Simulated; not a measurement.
# Hf2 at 9 levels of theory: results, times and hardware

Hf2 has 2 atoms, and is taken here as neutral and with spin multiplicity 7, which need not be its ground state. A run at the B2PLYP/def2-QZVPP level (162 basis functions) finished in 7.0 s, on one NVIDIA H100 GPU and 2 threads of an AMD EPYC 7R13 (Zen 3). Every run below took under a minute.

Neighbour distances: Hf–Hf 2.71 Å. Single points, run with an electronic-structure code. Settings: def2-QZVPP (162 functions); unrestricted; core potential.

| Method | Energy (hartree) | Wall time | Hardware | Notes |
| --- | --- | --- | --- | --- |
| BLYP | −95.75334 | 6.0 s | 1 × NVIDIA H100 + 2 threads, AMD EPYC 7R13 (Zen 3) |  |
| PBE | −95.84102 | 9.0 s | 1 × NVIDIA H100 + 2 threads, AMD EPYC 7R13 (Zen 3) |  |
| B97M-V | −95.79761 | 27 s | 1 × NVIDIA H100 + 2 threads, AMD EPYC 7R13 (Zen 3) |  |
| r²SCAN | −95.82625 | 16 s | 1 × NVIDIA H100 + 2 threads, AMD EPYC 7R13 (Zen 3) |  |
| HF | −94.75275 | 43 s | 1 thread, AMD EPYC 7R13 (Zen 3) |  |
| B3LYP | −95.80872 | 9.0 s | 1 × NVIDIA H100 + 2 threads, AMD EPYC 7R13 (Zen 3) |  |
| PBE0 | −95.75507 | 6.5 s | 1 × NVIDIA H100 + 2 threads, AMD EPYC 7R13 (Zen 3) |  |
| ωB97M-V | −95.59540 | 18 s | 1 × NVIDIA H100 + 2 threads, AMD EPYC 7R13 (Zen 3) |  |
| B2PLYP | −95.42997 | 7.0 s | 1 × NVIDIA H100 + 2 threads, AMD EPYC 7R13 (Zen 3) | 8 frozen orbitals |

No ratio to PBE is drawn for the higher levels, because of searches for a lower state. ⟨S²⟩ of the unrestricted determinant reaches 12.39, against 12.00 for a pure spin state.

The B2PLYP run was launched with `dft run in.yaml --threads 2 --pin off --events-out ev --progress --plain --max-ram 24576MiB --backend cuda --devices 0, --max-vram 18GiB`.

Each time is the wall time of a single run on a host shared with other jobs, which makes it rough. Other jobs may have used the GPU too. The program was a development build of December 2026, and later builds may differ in speed. Unless noted, its times include a search for a lower state from other starts. Results belong to these settings; their convergence is not shown here.
